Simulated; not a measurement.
# What PBE and PBE0 cost for C20H12F6O3

C20H12F6O3 (SMILES FC(F)(F)Oc1ccc(Oc2ccc(Oc3ccc(C(F)(F)F)cc3)cc2)cc1) has 41 atoms, and is taken here as neutral and with spin multiplicity 3, which need not be its ground state. A run at the PBE0-D4/def2-TZVP level (971 basis functions) needed 21 s, on one NVIDIA H100 GPU and 2 threads of an AMD EPYC 7R13 (Zen 3). Every run below took under a minute.

Neighbour distances: C–F 1.33 to 1.36 Å, C–O 1.36 to 1.40 Å, C–C 1.40 to 1.51 Å, C–H 1.10 Å. Single points, computed with an electronic-structure code. Settings: def2-TZVP (971 functions); unrestricted; no search from other starts; density fitting. Each one ran with one NVIDIA H100 GPU and 2 threads of an AMD EPYC 7R13 (Zen 3).
- PBE-D4 (started from an earlier run): 15 s; energy −1592.91273 hartree
- PBE0-D4: 21 s; energy −1592.92825 hartree

No cost ratio is given, since the runs differ in settings.

The PBE0-D4 run was launched with `dft run in.yaml --threads 2 --pin off --events-out ev --progress --plain --max-ram 32768MiB --backend cuda --devices 0, --max-vram 18GiB`.

Times are wall-clock times, each measured once on a host shared with other jobs, which makes it rough. Other jobs may have used the GPU too. The times of the program are those of a development build of December 2026. Results belong to these settings; their convergence is not shown here.
